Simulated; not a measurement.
# How long does CCSD(T) take for GeSi2H7Cl?

GeSi2H7Cl (SMILES Cl[SiH2][SiH2][GeH3]) has 11 atoms, and is taken here as neutral and with spin multiplicity 1. A run at the CCSD(T)/def2-TZVPP level (272 basis functions) needed 3.2 min, on 4 threads of an Arm Neoverse V2.

Neighbour distances include: Ge–Si 2.38 Å, Si–Cl 2.07 Å, Si–Si 2.34 Å, Ge–H 1.54 Å. Single points, computed with an electronic-structure code. Each one ran with 4 threads of an Arm Neoverse V2.

| Method | Basis | Energy (hartree) | Correlation energy (hartree) | HOMO–LUMO gap (eV) | Dipole (D) | Wall time | Notes |
| --- | --- | --- | --- | --- | --- | --- | --- |
| PBE-D4 | def2-TZVPP (272 functions) | −3119.66561 | – | 5.36 | 1.20 | 2.7 s | also forces |
| r²SCAN-D4 | def2-TZVPP (272 functions) | −3120.38245 | – | 5.90 | 1.27 | 5.5 s | also forces |
| PBE0-D4 | def2-TZVPP (272 functions) | −3119.82203 | – | 7.30 | – | 4.1 s |  |
| ωB97M-V | def2-TZVPP (272 functions) | −3120.26843 | – | 11.05 | 1.31 | 14 s | also forces |
| ωB97X-V | def2-TZVPP (272 functions) | −3120.12694 | – | 11.55 | – | 9.5 s |  |
| B2PLYP | def2-TZVPP (272 functions) | −3119.72302 | – | – | – | 6.0 s | 24 frozen orbitals |
| MP2 | def2-QZVPP (509 functions) | −3117.96822 | −1.00655 | – | – | 25 s | 24 frozen orbitals |
| CCSD(T) | def2-TZVPP (272 functions) | −3117.68827 | −0.79939 | – | – | 3.2 min | 24 frozen orbitals |

With matching settings and hardware, r²SCAN-D4/def2-TZVPP took about 2.1 times as long as PBE-D4/def2-TZVPP, and ωB97M-V/def2-TZVPP about 5.3 times. No ratio to PBE-D4/def2-TZVPP is drawn for the other higher levels, since the runs differ in settings.

The CCSD(T)/def2-TZVPP run was launched with `dft run in.yaml --threads 4 --pin off --events-out ev --progress --plain --max-ram 10444MiB`.

Times are wall-clock times, each measured once on a shared host, where other jobs can slow it. The times of the program are those of a development build of December 2026. Unless noted, its times include a search for a lower state from other starts. Results belong to these settings; their convergence is not shown here.
